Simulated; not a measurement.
# Timings for Ge5Si5: PBE, RPA@PBE and more

Ge5Si5 has 10 atoms, and is taken here as neutral and with spin multiplicity 1. A run at the RPA@PBE/def2-SVP level (250 basis functions) needed 22 s, on 4 threads of an Arm Neoverse V1, building on an earlier run. Every run below took under a minute.

Neighbour distances: Ge–Ge 2.51 to 2.94 Å, Ge–Si 2.42 to 2.79 Å, Si–Si 2.45 to 2.55 Å. Single points, computed with an electronic-structure code. Settings: no search from other starts. Each run used 4 threads of an Arm Neoverse V1.

| Method | Basis | Energy (hartree) | Correlation energy (hartree) | HOMO–LUMO gap (eV) | Dipole (D) | Wall time | Notes |
| --- | --- | --- | --- | --- | --- | --- | --- |
| PBE-D4 | def2-SVP (250 functions) | −11828.67610 | – | 1.99 | – | 7.5 s | started from an earlier run |
| r²SCAN-D4 | def2-TZVP (425 functions) | −11832.53663 | – | 2.13 | 0.95 | 42 s | started from an earlier run; also forces |
| HF | 6-31G (200 functions) | −11819.48641 | – | 6.74 | – | 10 s |  |
| B3LYP-D4 | 6-31G (200 functions) | −11830.98851 | – | 2.89 | – | 13 s |  |
| PBE0-D4 | def2-SVP (250 functions) | −11829.02359 | – | 3.22 | – | 20 s | started from an earlier run |
| MP2 | def2-SVP (250 functions) | −11821.39420 | −1.72963 | – | – | 25 s | 70 frozen orbitals; started from an earlier run |
| RPA@PBE | def2-SVP (250 functions) | −11821.88771 | −2.34293 | – | – | 22 s | 70 frozen orbitals; started from an earlier run |

At the same numerical settings on the same kind of machine, B3LYP-D4/6-31G took about 1.2 times as long as HF/6-31G. No ratio to HF/6-31G is drawn for PBE0-D4/def2-SVP, MP2/def2-SVP or RPA@PBE/def2-SVP, since the runs differ in settings.

The RPA@PBE/def2-SVP run was launched with `dft run in.yaml --threads 4 --pin off --events-out ev --progress --plain --max-ram 6963MiB`.

Times are wall-clock times, each measured once on a shared host, where other jobs can slow it. The times of the program are those of a development build of December 2026. Results belong to these settings; their convergence is not shown here.
